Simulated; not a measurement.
# BPH5F at 2 levels of theory: results, times and hardware

BPH5F has 8 atoms, and is taken here as neutral and with spin multiplicity 1. A geometry optimisation at the PBE0-D4/def2-SVP level (71 basis functions) finished in 25 s, on 1 thread of an Arm Neoverse V2. Every run below took under a minute.

Neighbour distances at the start include: B–P 1.91 Å, B–F 1.32 Å, P–H 1.42 Å, B–H 1.21 Å. No bond of normal length joins BPH3F and H2, which come within 2.29 Å. Geometry optimisation, run with an electronic-structure code. Settings: def2-SVP (71 functions). PBE0-D4 took 25 s on 1 thread of an Arm Neoverse V2. Result: energy −468.58793 hartree, dipole 0.91 D.

Neighbour distances at the start include: B–P 1.92 Å, B–F 1.33 Å, P–H 1.44 Å, B–H 1.21 Å. No bond of normal length joins BPH3F and H2, which come within 2.34 Å. Geometry optimisation, run with an electronic-structure code. Settings: def2-SVP (71 functions). PBE-D4 took 7.7 s on 1 thread of an Intel Xeon 6975P-C (Granite Rapids). Result: energy −468.54641 hartree, dipole 0.83 D.

The PBE0-D4 run was launched with `dft run input.yaml --threads 1 --pin off --max-ram 2048MiB --backend cpu --events-out ev --progress --plain --runs-dir out`.

Each time is the wall time of a single run on a host shared with other jobs, which makes it rough. The times of the program are those of a development build of December 2026. Unless noted, its times include a search for a lower state from other starts. The results hold for the settings shown, and need not be converged.
